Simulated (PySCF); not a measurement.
# Timings for B2N2H6Cl2: PBE, B3LYP and more

B2N2H6Cl2 (SMILES N[BH-]([NH3+])B(Cl)Cl) has 12 atoms, and is taken here as neutral and with spin multiplicity 1. An NMR calculation at the B3LYP/pcSseg-1 level (146 basis functions) finished in 13 s in PySCF, on 1 thread of an Arm Neoverse V1.

Neighbour distances include: B–Cl 1.76 to 1.79 Å, B–N 1.49 to 1.68 Å, B–B 1.70 Å, N–H 1.01 to 1.02 Å. NMR calculations, computed with PySCF 2.14.0 (with in-house routines). Settings: pcSseg-1 (146 functions); density fitting. Each run used 1 thread of an Arm Neoverse V1.

| Method | Mean H shielding (ppm) | HOMO–LUMO gap (eV) | Wall time |
| --- | --- | --- | --- |
| BP86 | 29.21 | 3.36 | 21 s |
| PBE | 29.14 | 3.32 | 22 s |
| B3LYP | 29.35 | 5.21 | 13 s |
| LC-ωPBE | 29.36 | 10.69 | 26 s |
| PBE0 | 29.23 | 5.63 | 19 s |

With matching settings and hardware, PBE0 took about 0.87 times as long as PBE. A ratio under one can come from fewer iterations or a quieter host.

Times are wall-clock times, each measured once on a host shared with other jobs, which makes it rough. The results hold for the settings shown, and need not be converged.
